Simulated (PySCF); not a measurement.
# Si2H5OCl: results and run times by method

Si2H5OCl (SMILES O[SiH]([SiH3])Cl) has 9 atoms, and is taken here as neutral and with spin multiplicity 1. A run at the CCSD(T)/cc-pVDZ level (93 basis functions) finished in 13 s in PySCF, on 1 thread of an Intel Xeon 6975P-C (Granite Rapids). Every run below took under five minutes.

Neighbour distances include: Si–Cl 2.07 Å, Si–Si 2.34 Å, Si–O 1.64 Å, Si–H 1.49 Å. Single points, computed with PySCF 2.14.0.

| Method | Basis | Energy (hartree) | Correlation energy (hartree) | HOMO–LUMO gap (eV) | Dipole (D) | Wall time | Hardware | Notes |
| --- | --- | --- | --- | --- | --- | --- | --- | --- |
| BLYP | cc-pVDZ (93 functions) | −1117.45068 | – | 6.00 | 1.40 | 15 s | 1 thread, Intel Xeon 6975P-C (Granite Rapids) |  |
| PBE | cc-pVDZ (93 functions) | −1116.91493 | – | 5.98 | 1.41 | 15 s | 1 thread, Intel Xeon 6975P-C (Granite Rapids) |  |
| M06-L | cc-pVDZ (93 functions) | −1117.48844 | – | 6.69 | 1.49 | 31 s | 1 thread, Intel Xeon 6975P-C (Granite Rapids) |  |
| r²SCAN | cc-pVDZ (93 functions) | −1117.37502 | – | 6.61 | 1.47 | 25 s | 1 thread, Intel Xeon 6975P-C (Granite Rapids) |  |
| HF | 3-21G (58 functions) | −1109.50586 | – | 14.41 | 2.42 | 0.62 s | 1 thread, Intel Xeon 6975P-C (Granite Rapids) |  |
| B3LYP | cc-pVDZ (93 functions) | −1117.55043 | – | 7.69 | 1.44 | 16 s | 1 thread, Intel Xeon 6975P-C (Granite Rapids) |  |
| BHLYP | cc-pVDZ (93 functions) | −1117.46092 | – | 10.16 | 1.48 | 14 s | 1 thread, Intel Xeon 6975P-C (Granite Rapids) |  |
| PBE0 | cc-pVDZ (93 functions) | −1117.02025 | – | 8.08 | 1.46 | 15 s | 1 thread, Intel Xeon 6975P-C (Granite Rapids) |  |
| B2PLYP | cc-pVDZ (93 functions) | −1117.02438 | – | – | – | 15 s | 1 thread, Intel Xeon 6975P-C (Granite Rapids) | 16 frozen orbitals |
| MP2 | aug-cc-pVDZ (149 functions) | −1115.80473 | −0.55644 | – | – | 2.9 min | 1 thread, Intel Xeon at 2.5 GHz (Skylake/Cascade Lake) | 16 frozen orbitals; also forces |
| G₀W₀@PBE | 6-31+G* (94 functions) | – | – | 10.86 | – | 47 s | 1 thread, Intel Xeon at 2.5 GHz (Skylake/Cascade Lake) |  |
| CCSD(T) | cc-pVDZ (93 functions) | −1115.81651 | −0.58493 | – | – | 13 s | 1 thread, Intel Xeon 6975P-C (Granite Rapids) | 16 frozen orbitals |

With matching settings and hardware, PBE0/cc-pVDZ took about as long as PBE/cc-pVDZ, B2PLYP/cc-pVDZ about as long and CCSD(T)/cc-pVDZ about 0.82 times as long. A ratio under one can come from fewer iterations or a quieter host. No ratio to PBE/cc-pVDZ is drawn for MP2/aug-cc-pVDZ or G₀W₀@PBE/6-31+G*, since the runs differ in hardware and settings. The GW gap is that between quasiparticle levels.

The CCSD(T)/cc-pVDZ run was launched with `OMP_NUM_THREADS=1 python input.py`.

Each time is the wall time of a single run on a shared host, where other jobs can slow it. Results belong to these settings; their convergence is not shown here.
